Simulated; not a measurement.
# The cost of calculations on LiSiH2O

LiSiH2O has 5 atoms, and is taken here with a charge of +1 and with spin multiplicity 1. A geometry optimisation at the PBE0-D4/def2-SVP level (51 basis functions) needed 30 s, on 1 thread of an AMD EPYC 7R43 (Zen 3). Every run below took under a minute.

Neighbour distances at the start: Si–O 1.53 Å, Li–O 1.72 Å, Si–H 1.45 to 1.52 Å, O–H 0.99 Å. Geometry optimisation, computed with an electronic-structure code. Settings: def2-SVP (51 functions). PBE0-D4 took 30 s on 1 thread of an AMD EPYC 7R43 (Zen 3). Result: energy −372.86537 hartree.

Neighbour distances at the start: Si–O 1.53 Å, Li–O 1.74 Å, Si–H 1.47 to 1.69 Å, O–H 0.97 Å. Geometry optimisation, computed with an electronic-structure code. Settings: def2-SVP (51 functions). PBE-D4 took 9.0 s on 2 threads of an Arm Neoverse V2. Result: energy −372.83568 hartree.

The PBE0-D4 run was launched with `dft run input.yaml --threads 1 --pin off --max-ram 2048MiB --backend cpu --events-out ev --progress --plain --runs-dir out`.

Times are wall-clock times, each measured once on a shared host, where other jobs can slow it. The times of the program are those of a development build of December 2026. Unless noted, its times include a search for a lower state from other starts. Results belong to these settings; their convergence is not shown here.
